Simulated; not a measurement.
# The cost of calculations on C2H6BeFSi

C2H6BeFSi has 11 atoms, and is taken here as neutral and with spin multiplicity 2. A run at the r²SCAN-D4/def2-SVP level (99 basis functions) took 4.2 s, on 2 threads of an Arm Neoverse V1. Every run below took under ten seconds.

Neighbour distances include: Si–C 1.81 Å, Be–F 1.43 Å, C–C 1.38 Å, Be–C 2.02 to 2.12 Å. Single points, computed with an electronic-structure code. Settings: unrestricted. Each one ran with 2 threads of an Arm Neoverse V1.
- r²SCAN-D4 (def2-SVP, 99 functions; no search from other starts): 4.2 s; energy −483.50657 hartree
- HF (STO-3G, 35 functions): 0.36 s; energy −476.33540 hartree

No cost ratio is given, since the runs differ in settings. ⟨S²⟩ of the unrestricted determinant reaches 0.96, against 0.75 for a pure spin state.

The r²SCAN-D4/def2-SVP run was launched with `dft run input.yaml --threads 2 --pin off --max-ram 4350MiB --events-out events.jsonl --progress --plain --runs-dir runs`.

Times are wall-clock times, each measured once on a shared host, where other jobs can slow it. The times of the program are those of a development build of December 2026. Unless noted, its times include a search for a lower state from other starts. Results belong to these settings; their convergence is not shown here.
